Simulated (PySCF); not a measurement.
# C5H8OS at 2 levels of theory: results, times and hardware

C5H8OS (SMILES CC1CC(=O)CS1) has 15 atoms, and is taken here as neutral and with spin multiplicity 1. A TDDFT calculation at the PBE0/def2-SVPD level (214 basis functions) took 43 s in PySCF, on 1 thread of an Arm Neoverse V2.

Neighbour distances: C–S 1.81 to 1.84 Å, C–O 1.20 Å, C–C 1.51 to 1.52 Å, C–H 1.09 Å. TDDFT calculations with polarisability, computed with PySCF 2.14.0 (with in-house routines). Settings: density fitting. Each run used 1 thread of an Arm Neoverse V2.
- B97-2 (cc-pVDZ, 142 functions; 6 singlets): 20 s; lowest singlet excitation 4.34 eV, HOMO–LUMO gap 5.56 eV
- PBE0 (def2-SVPD, 214 functions; 6 singlets and 2 triplets; also fields on a grid): 43 s; lowest singlet excitation 4.30 eV, HOMO–LUMO gap 5.69 eV

No ratio is drawn from the two times, since the runs differ in settings.

Each time is the wall time of a single run on a host shared with other jobs, which makes it rough. Results belong to these settings; their convergence is not shown here.
